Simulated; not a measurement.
# Ge2Se2F4: results and run times by method

Ge2Se2F4 has 8 atoms, and is taken here with a charge of +1 and with spin multiplicity 2. A run at the PBE0-D4/def2-SVP level (184 basis functions) finished in 11 s, on 4 threads of an Arm Neoverse V2, building on an earlier run. Every run below took under a minute.

Neighbour distances: Ge–Se 2.39 Å, Ge–F 1.70 Å. Single points, run with an electronic-structure code. Settings: def2-SVP (184 functions); unrestricted; no search from other starts; started from an earlier run. Each run used 4 threads of an Arm Neoverse V2.

| Method | Energy (hartree) | Wall time |
| --- | --- | --- |
| PBE-D4 | −9353.28124 | 4.7 s |
| PBE0-D4 | −9353.51237 | 11 s |

No cost ratio is given, because of a start from an earlier run.

The PBE0-D4 run was launched with `dft run in.yaml --threads 4 --pin off --events-out ev --progress --plain --max-ram 4787MiB`.

Each time is the wall time of a single run on a host shared with other jobs, which makes it rough. The times of the program are those of a development build of December 2026. The results hold for the settings shown, and need not be converged.
